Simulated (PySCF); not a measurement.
# How long does PBE0 take for C11H16GeOSi?

C11H16GeOSi (SMILES C[Si](C)(C)c1coc2c[c]([GeH3])ccc12) has 30 atoms, and is taken here as neutral and with spin multiplicity 1. A run at the PBE0/6-31G* level (250 basis functions) finished in 39 s in PySCF, on 1 thread of an Arm Neoverse V2.

Neighbour distances include: Ge–C 1.95 Å, Si–C 1.88 to 1.91 Å, C–O 1.35 Å, C–C 1.36 to 1.44 Å. NMR calculation, computed with PySCF 2.14.0 (with in-house routines). Settings: 6-31G* (250 functions); density fitting. WP04 took 76 s on 1 thread of an Arm Neoverse V2. Result: mean C shielding 96.6 ppm, mean H shielding 29.97 ppm, HOMO–LUMO gap 4.87 eV.

The geometry is the same as above. Single point, computed with PySCF 2.14.0 (with in-house routines). Settings: 6-31G* (250 functions); density fitting. PBE0 took 39 s on 1 thread of an Arm Neoverse V2. Result: energy −2869.25959 hartree, HOMO–LUMO gap 5.80 eV, dipole 1.80 D.

Times are wall-clock times, each measured once on a host shared with other jobs, which makes it rough. The results hold for the settings shown, and need not be converged.
